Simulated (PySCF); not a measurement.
# What TPSS and B3LYP cost for C3H3CeS6

C3H3CeS6 has 13 atoms, and is taken here as neutral and with spin multiplicity 1. A run at the B3LYP level (198 basis functions) needed 20 s in PySCF, on 4 threads of an Arm Neoverse V2, building on an earlier run. Every run below took under a minute.

Neighbour distances: Ce–S 2.93 Å, Ce–C 3.21 Å, C–S 1.70 Å, C–H 1.10 Å. Single points with forces, run with PySCF 2.14.0. Settings: Ce lcecp-1-SVP with ECP47, S def2-SVP, C def2-SVP, H def2-SVP (198 functions); density fitting; one f electron in the core, outside the multiplicity; started from an earlier run. Each run used 4 threads of an Arm Neoverse V2.

| Method | Energy (hartree) | HOMO–LUMO gap (eV) | Wall time |
| --- | --- | --- | --- |
| TPSS | −2537.06898 | 2.80 | 24 s |
| B3LYP | −2536.98125 | 4.00 | 20 s |
| CAM-B3LYP | −2536.81121 | 6.53 | 29 s |
| TPSSh | −2537.00520 | 3.48 | 27 s |

No ratio to TPSS is drawn for B3LYP, CAM-B3LYP or TPSSh, because of a start from an earlier run.

The B3LYP run was launched with `OMP_NUM_THREADS=4 python run.py`.

Each time is the wall time of a single run on a host shared with other jobs, which makes it rough. Results belong to these settings; their convergence is not shown here.
